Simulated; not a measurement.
# Cs4Cl4 at 3 levels of theory: results, times and hardware

Cs4Cl4 has 8 atoms, and is taken here with a charge of +1 and with spin multiplicity 2. A run at the PBE0-D4/def2-TZVP level (264 basis functions) finished in 3.4 min, on 4 threads of an Arm Neoverse N1.

Neighbour distances: Cs–Cs 4.75 to 4.76 Å, Cs–Cl 3.29 Å. Single points, run with an electronic-structure code. Settings: def2-TZVP (264 functions); unrestricted; no search from other starts; core potential. Hardware for each run: 4 threads of an Arm Neoverse N1.
- PBE-D4 (started from an earlier run): 83 s; energy −1920.97379 hartree
- r²SCAN-D4 (started from an earlier run): 3.8 min; energy −1921.62426 hartree
- PBE0-D4: 3.4 min; energy −1921.07658 hartree

No ratio to PBE-D4 is drawn for r²SCAN-D4 or PBE0-D4, because of different settings or a start from an earlier run.

The PBE0-D4 run was launched with `dft run in.yaml --threads 4 --pin off --events-out ev --progress --plain --max-ram 8704MiB`.

Each time is the wall time of a single run on a shared host, where other jobs can slow it. The times of the program are those of a development build of December 2026. Results belong to these settings; their convergence is not shown here.
